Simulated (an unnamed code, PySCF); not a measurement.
What r²SCAN and CCSD(T) cost for C4H6BBrO

C4H6BBrO (SMILES BrB1CC=CCO1) has 13 atoms, and is taken here as neutral and with spin multiplicity 1. A run at the CCSD(T)/def2-SVP level (146 basis functions) needed 59 s in the unnamed code, on 2 threads of an Intel Xeon at 2.7 GHz.

Neighbour distances include: B–Br 1.95 Å, C–O 1.43 Å, B–O 1.34 Å, C–C 1.34 to 1.50 Å. Single points, computed with the unnamed code. Each run used 2 threads of an Intel Xeon at 2.7 GHz.

Method   Basis                       Energy (hartree)  Correlation energy (hartree)  Wall time  Notes
MP2      def2-TZVPP (318 functions)  −2828.35390       −1.24757                      21 s       15 frozen orbitals
CCSD(T)  def2-SVP (146 functions)    −2827.61162       −1.10475                      59 s       15 frozen orbitals

No ratio is drawn from the two times, since the runs differ in settings.

Another geometry was used too. Neighbour distances include: B–Br 1.89 Å, C–O 1.41 Å, B–O 1.32 Å, C–C 1.32 to 1.50 Å. TDDFT calculation with polarisability, run with PySCF 2.14.0 (with in-house routines). Settings: def2-SVPD (212 functions); density fitting; PBE0 (8 singlets and 3 triplets). Result: lowest singlet excitation 6.18 eV, HOMO–LUMO gap 7.33 eV.

Neighbour distances include: B–Br 1.89 Å, C–O 1.41 Å, B–O 1.32 Å, C–C 1.32 to 1.50 Å. Single point, computed with the unnamed code. Settings: def2-SVP (146 functions); no search from other starts. r²SCAN-D4 took 3.0 s on 2 threads of an Intel Xeon at 2.7 GHz. Result: energy −2829.68609 hartree, HOMO–LUMO gap 5.83 eV.

The CCSD(T)/def2-SVP run was launched with:
    dft run input.yaml --threads 2 --pin off --max-ram 5220MiB --events-out events.jsonl --progress --plain --runs-dir runs

Each time is the wall time of a single run on a shared host, where other jobs can slow it. The times of the unnamed code are those of a development build of December 2026. Unless noted, its times include a search for a lower state from other starts. The results hold for the settings shown, and need not be converged.
